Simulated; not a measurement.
# What HF and r²SCAN cost for SiPH2O2

SiPH2O2 (SMILES [O]P1O[SiH2]1) has 6 atoms, and is taken here as neutral and with spin multiplicity 2. A run at the r²SCAN-D4/def2-SVP level (74 basis functions) finished in 7.5 s, on 1 thread of an AMD EPYC (Zen 3). Every run below took under ten seconds.

Neighbour distances: Si–P 2.46 Å, P–O 1.45 to 1.86 Å, Si–O 1.59 Å, Si–H 1.45 Å. Single points, run with an electronic-structure code. Settings: unrestricted. Each run used 1 thread of an AMD EPYC (Zen 3).
- r²SCAN-D4 (def2-SVP, 74 functions; no search from other starts): 7.5 s; energy −782.03585 hartree
- HF (STO-3G, 30 functions): 1.6 s; energy −771.24564 hartree

No ratio is drawn from the two times, since the runs differ in settings. ⟨S²⟩ of the unrestricted determinant reaches 1.08, against 0.75 for a pure spin state.

The r²SCAN-D4/def2-SVP run was launched with `dft run input.yaml --threads 1 --pin off --max-ram 2610MiB --events-out events.jsonl --progress --plain --runs-dir runs`.

Times are wall-clock times, each measured once on a host shared with other jobs, which makes it rough. The program was a development build of December 2026, and later builds may differ in speed. Unless noted, its times include a search for a lower state from other starts. Results belong to these settings; their convergence is not shown here.
